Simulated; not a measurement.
# How long does r²SCAN take for LuFe2B2?

The system is a crystal of composition LuFe2B2. A run at the r²SCAN level (5 atoms, 9×9×9 k mesh) needed 17 s, on 2 threads of an Intel Xeon Platinum 8488C (Sapphire Rapids).

Cell: 5 atoms, space group I4/mmm, edges of 5.262 Å, angles of 141.2°, 141.2° and 56.1°, 11.37 Å³ per atom. Single points with forces, stress and fields on a grid, computed with an electronic-structure code.

| Method | Basis | k mesh | Gap (eV) | Pressure (GPa) | Largest force (eV/Å) | Net moment (μB) | Wall time | Hardware | Notes |
| --- | --- | --- | --- | --- | --- | --- | --- | --- | --- |
| PBE | PAW, 420 eV | 11×11×11 | none | −2.5 | 0.105 | 2.35 | 48 s | 2 threads, Arm Neoverse V1 | spin-polarised |
| r²SCAN | PAW (an earlier set), 500 eV | 9×9×9 | none | −9.0 | 0.635 | – | 17 s | 2 threads, Intel Xeon Platinum 8488C (Sapphire Rapids) | no spin polarisation |

No cost ratio is given, since the runs differ in hardware and settings.

The r²SCAN run was launched with `dft run input.yaml --threads 2 --pin off --max-ram 5632MiB --backend cpu --events-out ev --progress --plain --runs-dir out`.

Each time is the wall time of a single run on a host shared with other jobs, which makes it rough. The program was a development build of December 2026, and later builds may differ in speed. With spin, its times can include a search for a lower state. Results belong to these settings; their convergence is not shown here.
